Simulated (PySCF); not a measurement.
# Timings for CH2F3NO4S2: ωB97X and PBE0

CH2F3NO4S2 (SMILES O=S(=O)(F)NS(=O)(=O)C(F)F) has 13 atoms, and is taken here as neutral and with spin multiplicity 1. An NMR calculation at the PBE0/pcSseg-1 level (211 basis functions) finished in 32 s in PySCF, on 1 thread of an Arm Neoverse V2.

Neighbour distances include: S–F 1.60 Å, S–O 1.41 to 1.42 Å, N–S 1.63 to 1.68 Å, C–S 1.87 Å. NMR calculation with field gradients, computed with PySCF 2.14.0 (with in-house routines). Settings: pcSseg-1 (211 functions); density fitting. PBE0 took 32 s on 1 thread of an Arm Neoverse V2. Result: mean C shielding 60.3 ppm, mean H shielding 24.91 ppm, HOMO–LUMO gap 9.50 eV.

Another geometry was used too. Neighbour distances include: S–F 1.59 Å, S–O 1.43 to 1.45 Å, N–S 1.65 to 1.71 Å, C–S 1.86 Å. Single point, run with PySCF 2.14.0 (with in-house routines). Settings: ma-def2-SVP (216 functions); density fitting. ωB97X-D3(BJ) took 40 s on 1 thread of an Arm Neoverse N1. Result: energy −1490.07282 hartree, HOMO–LUMO gap 13.59 eV, dipole 1.66 D.

Times are wall-clock times, each measured once on a shared host, where other jobs can slow it. Results belong to these settings; their convergence is not shown here.
